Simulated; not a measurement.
# How long does HSE06 take for Al48CN47?

The system is a supercell of composition Al48CN47. A run at the HSE06 level (96 atoms, 1×1×1 shifted k mesh) took 50 s, on one NVIDIA H100 GPU and 4 threads of an AMD EPYC 7R13 (Zen 3), building on an earlier run. Every run below took under a minute.

Cell: 96 atoms, edges of 10.842, 10.842 and 10.035 Å, angles of 90°, 90° and 120°, 10.64 Å³ per atom. Single points with forces, run with an electronic-structure code. Settings: spin-polarised; total moment held. Each one ran with one NVIDIA H100 GPU and 4 threads of an AMD EPYC 7R13 (Zen 3).

| Method | Basis | k mesh | Gap (eV) | Largest force (eV/Å) | Net moment (μB) | Wall time | Notes |
| --- | --- | --- | --- | --- | --- | --- | --- |
| PBE | PAW (an earlier set), 420 eV | 2×2×2 shifted | 0.46 | 0.015 | 1.00 | 32 s | started from an earlier run; also populations, field gradients and analysis of states |
| r²SCAN | PAW (an earlier set), 500 eV | 1×1×1 shifted | 0.99 | 0.220 | 1.00 | 14 s |  |
| HSE06 | PAW (an earlier set), 420 eV | 1×1×1 shifted | 1.75 | 0.397 | 1.00 | 50 s | started from an earlier run; also populations, field gradients and analysis of states |

No ratio to PBE is drawn for r²SCAN or HSE06, since the runs differ in settings.

Times are wall-clock times, each measured once on a host shared with other jobs, which makes it rough. Other jobs may have used the GPU too. The times of the program are those of a development build of December 2026. With spin, its times can include a search for a lower state. Gaps lie between the cell's highest filled and lowest empty level on the k mesh. The results hold for the settings shown, and need not be converged.
